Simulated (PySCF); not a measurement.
# The cost of calculations on BeGeH2F2

BeGeH2F2 has 6 atoms, and is taken here as neutral and with spin multiplicity 1. An NMR calculation at the PBE0/pcSseg-2 level (184 basis functions) took 17 s in PySCF, on 1 thread of an Arm Neoverse V2. Every run below took under a minute.

Neighbour distances include: Ge–F 1.76 to 2.05 Å, Be–Ge 2.52 Å, Be–F 1.50 Å, Ge–H 1.76 Å. TDDFT calculation with polarisability, run with PySCF 2.14.0 (with in-house routines). Settings: def2-TZVPD (174 functions); density fitting. CAM-B3LYP (6 singlets and 2 triplets) took 19 s on 1 thread of an Arm Neoverse V2. Result: lowest singlet excitation 5.48 eV, HOMO–LUMO gap 8.72 eV.

The geometry is the same as above. NMR calculation with field gradients, run with PySCF 2.14.0 (with in-house routines). Settings: pcSseg-2 (184 functions); density fitting. PBE0 took 17 s on 1 thread of an Arm Neoverse V2. Result: mean H shielding 25.83 ppm, HOMO–LUMO gap 6.40 eV.

Times are wall-clock times, each measured once on a shared host, where other jobs can slow it. The results hold for the settings shown, and need not be converged.
